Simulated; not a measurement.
Timings for C2H8BeSi: HF and r²SCAN

C2H8BeSi (SMILES C[CH2][BeH-][SiH2+]) has 12 atoms, and is taken here as neutral and with spin multiplicity 1. A run at the r²SCAN-D4/def2-SVP level (95 basis functions) took 1.9 s, on 2 threads of an Arm Neoverse V1.

Neighbour distances include: Be–Si 2.16 Å, C–C 1.52 Å, Be–C 1.80 Å, Si–H 1.48 Å. Single points, run with an electronic-structure code. Each one ran with 2 threads of an Arm Neoverse V1.

Method     Basis                    Energy (hartree)  Wall time  Notes
r²SCAN-D4  def2-SVP (95 functions)  −384.91268        1.9 s      no search from other starts
HF         STO-3G (32 functions)    −379.43945        0.14 s

No ratio is drawn from the two times, since the runs differ in settings.

The r²SCAN-D4/def2-SVP run was launched with:
    dft run input.yaml --threads 2 --pin off --max-ram 4350MiB --events-out events.jsonl --progress --plain --runs-dir runs

Times are wall-clock times, each measured once on a host shared with other jobs, which makes it rough. The program was a development build of December 2026, and later builds may differ in speed. Unless noted, its times include a search for a lower state from other starts. The results hold for the settings shown, and need not be converged.
